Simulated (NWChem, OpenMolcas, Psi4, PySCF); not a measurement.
# How long does CCSD(T) take for BGeNH6?

BGeNH6 (SMILES B[NH][GeH3]) has 9 atoms, and is taken here as neutral and with spin multiplicity 1. A run at the CCSD(T)/6-31G* level (72 basis functions) needed 20 s in Psi4, on 1 thread of an AMD EPYC 7R43 (Zen 3).

Neighbour distances include: Ge–N 1.85 Å, B–N 1.39 Å, Ge–H 1.53 to 1.54 Å, N–H 1.01 Å. Single points, computed with Psi4 1.11. Settings: 6-31G* (72 functions).

| Method | Energy (hartree) | Correlation energy (hartree) | HOMO–LUMO gap (eV) | Dipole (D) | Wall time | Hardware | Notes |
| --- | --- | --- | --- | --- | --- | --- | --- |
| PBE | −2159.50099 | – | 6.44 | 1.93 | 22 s | 1 thread, AMD EPYC 7R43 (Zen 3) | also forces |
| r²SCAN | −2159.87143 | – | 7.07 | 1.88 | 44 s | 1 thread, AMD EPYC 7R43 (Zen 3) | also forces |
| HF | −2157.72380 | – | 14.72 | 1.62 | 3.6 s | 1 thread, AMD EPYC 7R43 (Zen 3) |  |
| HSE06 | −2159.57565 | – | 7.91 | 1.86 | 36 s | 1 thread, Intel Xeon 6975P-C (Granite Rapids) | also forces |
| PBE0 | −2159.57406 | – | 8.70 | 1.86 | 22 s | 1 thread, AMD EPYC 7R43 (Zen 3) | also forces |
| ωB97M-V | −2159.77524 | – | 12.60 | 1.87 | 2.0 min | 1 thread, AMD EPYC 9R45 (Zen 5) |  |
| B2PLYP | −2159.46547 | – | – | – | 9.9 s | 1 thread, AMD EPYC 9R45 (Zen 5) | 11 frozen orbitals; density fitting for correlation |
| MP2 | −2158.20964 | −0.48584 | – | – | 4.5 s | 1 thread, AMD EPYC 7R43 (Zen 3) | 11 frozen orbitals |
| MP3 | −2158.21619 | −0.49239 | – | – | 4.2 s | 1 thread, AMD EPYC 9R45 (Zen 5) | 11 frozen orbitals |
| CCSD | −2158.23351 | −0.50971 | – | – | 17 s | 1 thread, AMD EPYC 7R43 (Zen 3) | 11 frozen orbitals |
| CCSD(T) | −2158.24566 | −0.52186 | – | – | 20 s | 1 thread, AMD EPYC 7R43 (Zen 3) | 11 frozen orbitals |

At the same numerical settings on the same kind of machine, PBE0 took about as long as PBE. No ratio to PBE is drawn for the other higher levels, since the runs differ in hardware or settings. MP2 gives 93 % of the correlation energy of CCSD(T).

The geometry is the same as above. Single points, computed with OpenMolcas 26.06. Settings: 6-31G* (72 functions). Each run used 1 thread of an AMD EPYC 7R43 (Zen 3).

| Method | Energy (hartree) | Correlation energy (hartree) | HOMO–LUMO gap (eV) | Dipole (D) | Notes |
| --- | --- | --- | --- | --- | --- |
| PBE | −2159.50098 | – | 6.44 | 1.93 | also forces |
| r²SCAN | −2159.87163 | – | 7.07 | 1.88 | also forces |
| HF | −2157.72380 | – | 14.72 | 1.62 | also forces |
| B3LYP | −2159.99901 | – | 8.18 | 1.85 | also forces |
| B2PLYP | −2159.46485 | – | – | – | 11 frozen orbitals |
| MP2 | −2158.20964 | −0.48584 | – | – | 11 frozen orbitals |
| CCSD(T) | −2158.24566 | −0.52186 | – | – | 11 frozen orbitals |

MP2 gives 93 % of the correlation energy of CCSD(T).

The geometry is the same as above. Single points, run with NWChem 7.3.0. Settings: 6-31G* (72 functions). Each one ran with 1 thread of an Intel Xeon Platinum 8488C (Sapphire Rapids).

| Method | Energy (hartree) | Correlation energy (hartree) | HOMO–LUMO gap (eV) | Dipole (D) | Notes |
| --- | --- | --- | --- | --- | --- |
| PBE | −2159.50099 | – | 6.44 | 1.93 | also forces |
| HF | −2157.72380 | – | – | 1.62 | also forces |
| PBE0 | −2159.57406 | – | – | – | also forces |
| MP2 | −2158.20964 | −0.48584 | – | – | 11 frozen orbitals; also forces |
| CCSD(T) | −2158.24566 | −0.52186 | – | – | 11 frozen orbitals |

At the same numerical settings on the same kind of machine, PBE0 took about as long as PBE. No ratio to PBE is drawn for MP2 or CCSD(T), since the runs differ in settings. MP2 gives 93 % of the correlation energy of CCSD(T).

The geometry is the same as above. Single points with forces, run with PySCF 2.14.0. Settings: def2-SVP (90 functions). Each run used 1 thread of an Arm Neoverse V1.

| Method | Energy (hartree) | HOMO–LUMO gap (eV) | Dipole (D) |
| --- | --- | --- | --- |
| BP86 | −2160.17626 | 6.35 | 1.93 |
| HF | −2157.70250 | 15.32 | 1.61 |
| PBE0 | −2159.54694 | 8.62 | 1.86 |

At the same numerical settings on the same kind of machine, PBE0 took about as long as BP86.

The CCSD(T)/6-31G* (Psi4) run was launched with `python run.py`.

Times are wall-clock times, each measured once on a host shared with other jobs, which makes it rough. Results belong to these settings; their convergence is not shown here.
